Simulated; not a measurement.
# Timings for SnH4SOCl2: PBE and BHLYP

SnH4SOCl2 has 9 atoms, and is taken here as neutral and with spin multiplicity 1. A geometry optimisation at the BHLYP-D4/def2-SVP level (114 basis functions) finished in 19 s, on 4 threads of an Arm Neoverse V1. Every run below took under five minutes.

Neighbour distances at the start include: Sn–Cl 2.32 to 2.33 Å, Sn–O 1.96 Å, Sn–H 1.70 Å, S–H 1.34 to 1.37 Å. No bond of normal length joins SnH2OCl2 and H2S, which come within 2.21 Å. Geometry optimisation, computed with an electronic-structure code. Settings: def2-SVP (114 functions); core potential. BHLYP-D4 took 19 s on 4 threads of an Arm Neoverse V1. Result: energy −1610.03032 hartree, dipole 4.14 D.

Neighbour distances at the start include: Sn–Cl 2.36 to 2.38 Å, Sn–O 1.99 Å, Sn–H 1.73 Å, S–H 1.36 to 1.38 Å. No bond of normal length joins SnH2OCl2 and H2S, which come within 1.87 Å. Geometry optimisation, computed with an electronic-structure code. Settings: def2-SVP (114 functions); core potential. PBE took 81 s on 2 threads of an Intel Xeon 6975P-C (Granite Rapids). Result: energy −1609.49607 hartree, dipole 0.38 D.

The BHLYP-D4 run was launched with `dft run input.yaml --threads 4 --pin off --max-ram 5120MiB --backend cpu --events-out ev --progress --plain --runs-dir out`.

Times are wall-clock times, each measured once on a shared host, where other jobs can slow it. The program was a development build of December 2026, and later builds may differ in speed. Unless noted, its times include a search for a lower state from other starts. Results belong to these settings; their convergence is not shown here.
